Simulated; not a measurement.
What LDA and CCSD(T) cost for C3H5ClOSi

C3H5ClOSi (SMILES O[SiH](Cl)C1=CC1) has 11 atoms, and is taken here as neutral and with spin multiplicity 1. A run at the CCSD(T)/def2-TZVPP level (278 basis functions) took 5.7 min, on 4 threads of an Arm Neoverse V1. Every run below took under ten minutes.

Neighbour distances include: Si–Cl 2.06 Å, Si–O 1.63 Å, Si–C 1.82 Å, C–C 1.30 to 1.52 Å. Single points, computed with an electronic-structure code. Hardware for each run: 4 threads of an Arm Neoverse V1.

Method      Basis                       Energy (hartree)  Correlation energy (hartree)  HOMO–LUMO gap (eV)  Dipole (D)  Wall time  Notes
LDA         def2-TZVPP (278 functions)  −938.09755        –                             4.39                –           1.7 s
revPBE-D4   def2-TZVPP (278 functions)  −942.19220        –                             4.56                –           2.8 s
B97M-V      def2-TZVPP (278 functions)  −942.15984        –                             4.99                –           13 s
r²SCAN-D4   def2-TZVPP (278 functions)  −942.20839        –                             4.90                2.16        7.5 s      also forces
HSE06-D4    def2-TZVPP (278 functions)  −941.85617        –                             5.85                –           5.5 s
PBE0-D4     def2-TZVPP (278 functions)  −941.88114        –                             6.64                –           4.9 s
r²SCAN0-D4  def2-TZVPP (278 functions)  −942.17852        –                             6.87                –           8.5 s
B2PLYP      def2-TZVPP (278 functions)  −941.96576        –                             –                   –           9.0 s      14 frozen orbitals
MP2         def2-QZVPP (518 functions)  −941.06877        −1.09927                      –                   –           46 s       14 frozen orbitals
RPA@PBE     def2-TZVPP (278 functions)  −941.51729        −1.64348                      –                   –           8.5 s      14 frozen orbitals
CCSD(T)     def2-TZVPP (278 functions)  −941.04786        −1.10892                      –                   –           5.7 min    14 frozen orbitals

On like hardware and at like settings, B2PLYP/def2-TZVPP took about 5.3 times as long as LDA/def2-TZVPP, RPA@PBE/def2-TZVPP about 5.0 times and CCSD(T)/def2-TZVPP about 200 times. No ratio to LDA/def2-TZVPP is drawn for r²SCAN-D4/def2-TZVPP or MP2/def2-QZVPP, since the runs differ in settings.

The CCSD(T)/def2-TZVPP run was launched with:
    dft run in.yaml --threads 4 --pin off --events-out ev --progress --plain --max-ram 10444MiB

Times are wall-clock times, each measured once on a host shared with other jobs, which makes it rough. The times of the program are those of a development build of December 2026. Unless noted, its times include a search for a lower state from other starts. The results hold for the settings shown, and need not be converged.
